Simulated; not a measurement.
# Timings for Si3H6Br2: r²SCAN, CCSD(T) and more

Si3H6Br2 (SMILES [SiH3][SiH](Br)[SiH2]Br) has 11 atoms, and is taken here as neutral and with spin multiplicity 1. A run at the CCSD(T)/def2-SVP level (148 basis functions) finished in 80 s, on 2 threads of an Intel Xeon at 2.5 GHz (Skylake/Cascade Lake). Every run below took under five minutes.

Neighbour distances: Si–Br 2.26 to 2.27 Å, Si–Si 2.34 to 2.35 Å, Si–H 1.49 Å. Single points, run with an electronic-structure code. Each one ran with 2 threads of an Intel Xeon at 2.5 GHz (Skylake/Cascade Lake).

| Method | Basis | Energy (hartree) | Correlation energy (hartree) | Wall time | Notes |
| --- | --- | --- | --- | --- | --- |
| MP2 | def2-TZVPP (306 functions) | −6016.17125 | −0.91721 | 41 s | 33 frozen orbitals |
| CCSD(T) | def2-SVP (148 functions) | −6015.14287 | −0.83158 | 80 s | 33 frozen orbitals |

No cost ratio is given, since the runs differ in settings.

Another geometry was used too. Neighbour distances: Si–Br 2.24 to 2.27 Å, Si–Si 2.33 to 2.34 Å, Si–H 1.46 to 1.47 Å. Single point, run with an electronic-structure code. Settings: def2-SVP (148 functions); no search from other starts. r²SCAN-D4 took 7.5 s on 2 threads of an Intel Xeon at 2.5 GHz (Skylake/Cascade Lake). Result: energy −6019.48722 hartree, HOMO–LUMO gap 4.75 eV.

The CCSD(T)/def2-SVP run was launched with `dft run input.yaml --threads 2 --pin off --max-ram 5220MiB --events-out events.jsonl --progress --plain --runs-dir runs`.

Times are wall-clock times, each measured once on a host shared with other jobs, which makes it rough. The times of the program are those of a development build of December 2026. Unless noted, its times include a search for a lower state from other starts. The results hold for the settings shown, and need not be converged.
